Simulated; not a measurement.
# Timings for CH7B2Si: HF and r²SCAN

CH7B2Si (SMILES BC[SiH+]B) has 11 atoms, and is taken here with a charge of +1 and with spin multiplicity 1. A run at the r²SCAN-D4/def2-SVP level (95 basis functions) took 0.87 s, on 2 threads of an Intel Xeon 6975P-C (Granite Rapids). Every run below took under ten seconds.

Neighbour distances include: Si–C 1.92 Å, B–Si 1.96 Å, B–C 1.56 Å, Si–H 1.47 Å. Single points, run with an electronic-structure code. Hardware for each run: 2 threads of an Intel Xeon 6975P-C (Granite Rapids).
- r²SCAN-D4 (def2-SVP, 95 functions; no search from other starts): 0.87 s; energy −380.88522 hartree, HOMO–LUMO gap 3.86 eV
- HF (STO-3G, 31 functions): 0.10 s; energy −375.57130 hartree

No ratio is drawn from the two times, since the runs differ in settings.

The r²SCAN-D4/def2-SVP run was launched with `dft run input.yaml --threads 2 --pin off --max-ram 4350MiB --events-out events.jsonl --progress --plain --runs-dir runs`.

Each time is the wall time of a single run on a host shared with other jobs, which makes it rough. The program was a development build of December 2026, and later builds may differ in speed. Unless noted, its times include a search for a lower state from other starts. The results hold for the settings shown, and need not be converged.
